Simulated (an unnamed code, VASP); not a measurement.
Timings for Si36C35: HSE06

The system is a supercell of composition Si36C35 with a charge of +1 per cell. A run at the HSE06 level (71 atoms, 2×2×2 k mesh) took 7.2 min in the unnamed code, on 8 threads of an AMD EPYC 7R43 (Zen 3).

Cell: 71 atoms, edges of 9.219, 9.219 and 10.053 Å, angles of 90°, 90° and 120°, 10.42 Å³ per atom. Single point with forces, computed with the unnamed code. Settings: plane waves to 420 eV with PAW; a 2×2×2 k mesh; spin-polarised; total moment held. HSE06 took 7.2 min on 8 threads of an AMD EPYC 7R43 (Zen 3). Result: no gap, largest force 0.258 eV/Å, net moment 1.00 μB.

Another structure of this composition, at the start: 71 atoms, edges of 9.276, 9.276 and 10.149 Å, angles of 90°, 90° and 120°, 10.65 Å³ per atom. Relaxation of the atoms, run with VASP 6.6.1. Further output: populations. Settings: plane waves to 520 eV with PAW (C, Si); a 1×1×1 k mesh; spin-polarised; PBE. Result: net moment 1.00 μB.

The HSE06 run was launched with:
    dft run input.yaml --threads 8 --pin off --max-ram 32768MiB --backend cpu --events-out ev --progress --plain --runs-dir out

Times are wall-clock times, each measured once on a host shared with other jobs, which makes it rough. The unnamed code was a development build of December 2026, and later builds may differ in speed. With spin, its times can include a search for a lower state. The 1×1×1 mesh is coarse, and a denser one would cost more. Results belong to these settings; their convergence is not shown here.
